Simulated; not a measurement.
# C4H9AlFN: results and run times by method

C4H9AlFN (SMILES CC#[N+][Al-]([CH3])([CH3])[F]) has 16 atoms, and is taken here as neutral and with spin multiplicity 1. A run at the CCSD(T)/def2-SVP level (147 basis functions) took 31 s, on 4 threads of an Arm Neoverse V1. Every run below took under a minute.

Neighbour distances include: Al–F 1.68 Å, Al–N 2.05 Å, Al–C 1.96 Å, C–N 1.14 Å. Single points, computed with an electronic-structure code. Each one ran with 4 threads of an Arm Neoverse V1.

| Method | Basis | Energy (hartree) | Correlation energy (hartree) | HOMO–LUMO gap (eV) | Dipole (D) | Wall time | Notes |
| --- | --- | --- | --- | --- | --- | --- | --- |
| LDA | def2-TZVPP (354 functions) | −551.47182 | – | 3.52 | – | 2.4 s |  |
| revPBE-D4 | def2-TZVPP (354 functions) | −554.98623 | – | 3.62 | – | 3.7 s |  |
| B97M-V | def2-TZVPP (354 functions) | −555.01458 | – | 4.24 | – | 15 s |  |
| r²SCAN-D4 | def2-TZVPP (354 functions) | −554.91733 | – | 4.08 | 8.45 | 8.0 s | also forces |
| CAM-B3LYP-D4 | def2-TZVPP (354 functions) | −554.99042 | – | 8.47 | – | 7.0 s |  |
| HSE06-D4 | def2-TZVPP (354 functions) | −554.62115 | – | 5.15 | – | 7.0 s |  |
| PBE0-D4 | def2-TZVPP (354 functions) | −554.64463 | – | 5.94 | – | 6.5 s |  |
| PBE-QIDH | def2-TZVPP (354 functions) | −554.51008 | – | – | – | 13 s | 11 frozen orbitals |
| MP2 | def2-TZVPP (354 functions) | −553.97901 | −1.20811 | – | – | 9.0 s | 11 frozen orbitals |
| RPA@PBE | def2-TZVPP (354 functions) | −554.65383 | −1.95638 | – | – | 19 s | 11 frozen orbitals |
| CCSD(T) | def2-SVP (147 functions) | −553.37729 | −1.05851 | – | – | 31 s | 11 frozen orbitals |

On like hardware and at like settings, PBE-QIDH/def2-TZVPP took about 5.5 times as long as LDA/def2-TZVPP, MP2/def2-TZVPP about 3.8 times and RPA@PBE/def2-TZVPP about 7.8 times. No ratio to LDA/def2-TZVPP is drawn for r²SCAN-D4/def2-TZVPP or CCSD(T)/def2-SVP, since the runs differ in settings.

The CCSD(T)/def2-SVP run was launched with `dft run in.yaml --threads 4 --pin off --events-out ev --progress --plain --max-ram 11315MiB`.

Each time is the wall time of a single run on a host shared with other jobs, which makes it rough. The program was a development build of December 2026, and later builds may differ in speed. Unless noted, its times include a search for a lower state from other starts. Results belong to these settings; their convergence is not shown here.
